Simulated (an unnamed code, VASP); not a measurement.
# The cost of calculations on Si63As

The system is a supercell of composition Si63As. A run at the HSE06 level (64 atoms, 1×1×1 shifted k mesh) needed 81 s in the unnamed code, on one NVIDIA H100 GPU and 2 threads of an AMD EPYC 7R13 (Zen 3).

Cell: 64 atoms, edges of 10.866 Å, angles of 90°, 20.04 Å³ per atom. Single point with forces, populations and analysis of states, run with the unnamed code. Settings: plane waves to 420 eV with PAW; a 1×1×1 shifted k mesh; spin-polarised; symmetry off. HSE06 took 81 s on one NVIDIA H100 GPU and 2 threads of an AMD EPYC 7R13 (Zen 3). Result: largest force 0.048 eV/Å.

At one k point in this cell, the results of HSE06 may be off.

Another structure of this composition, at the start: 64 atoms, edges of 10.862 Å, angles of 90°, 20.02 Å³ per atom. Relaxation of the atoms, run with VASP 6.6.1. Further output: populations. Settings: plane waves to 450 eV with PAW (As, Si); a 1×1×1 k mesh; spin-polarised; total moment held; PBE. Result: net moment 1.00 μB.

The HSE06 run was launched with `dft run in.yaml --threads 2 --pin off --max-ram 19000MiB --runs-dir r --events-out ev --progress --plain --backend cuda --devices 0, --max-vram 18GiB`.

Times are wall-clock times, each measured once on a host shared with other jobs, which makes it rough. Other jobs may have used the GPU too. The times of the unnamed code are those of a development build of December 2026. With spin, its times can include a search for a lower state. The results hold for the settings shown, and need not be converged.
